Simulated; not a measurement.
# The cost of calculations on C2H7Al2

C2H7Al2 (SMILES [CH3][Al+][AlH][CH3]) has 11 atoms, and is taken here with a charge of +1 and with spin multiplicity 1. A run at the CCSD(T)/def2-SVP level (99 basis functions) needed 2.5 s, on 2 threads of an Arm Neoverse V2. Every run below took under ten seconds.

Neighbour distances: Al–Al 2.69 Å, Al–C 1.92 to 1.93 Å, Al–H 1.58 Å, C–H 1.10 Å. Single points, run with an electronic-structure code. Each one ran with 2 threads of an Arm Neoverse V2.

| Method | Basis | Energy (hartree) | Correlation energy (hartree) | HOMO–LUMO gap (eV) | Wall time | Notes |
| --- | --- | --- | --- | --- | --- | --- |
| PBE0 | def2-TZVPD (223 functions) | −564.73538 | – | 4.71 | 5.1 s | also forces |
| MP2 | def2-TZVPP (244 functions) | −563.94058 | −0.48166 | – | 3.3 s | 12 frozen orbitals |
| CCSD(T) | def2-SVP (99 functions) | −563.66196 | −0.46051 | – | 2.5 s | 12 frozen orbitals |

No ratio to PBE0/def2-TZVPD is drawn for MP2/def2-TZVPP or CCSD(T)/def2-SVP, since the runs differ in settings.

Another geometry was used too. Neighbour distances: Al–Al 2.61 Å, Al–C 1.97 Å, Al–H 1.58 Å, C–H 1.10 Å. Single point, computed with an electronic-structure code. Settings: def2-SVP (99 functions); no search from other starts. r²SCAN-D4 took 1.4 s on 2 threads of an Arm Neoverse V2. Result: energy −564.68927 hartree.

The CCSD(T)/def2-SVP run was launched with `dft run input.yaml --threads 2 --pin off --max-ram 4350MiB --events-out events.jsonl --progress --plain --runs-dir runs`.

Each time is the wall time of a single run on a host shared with other jobs, which makes it rough. The program was a development build of December 2026, and later builds may differ in speed. Unless noted, its times include a search for a lower state from other starts. The results hold for the settings shown, and need not be converged.
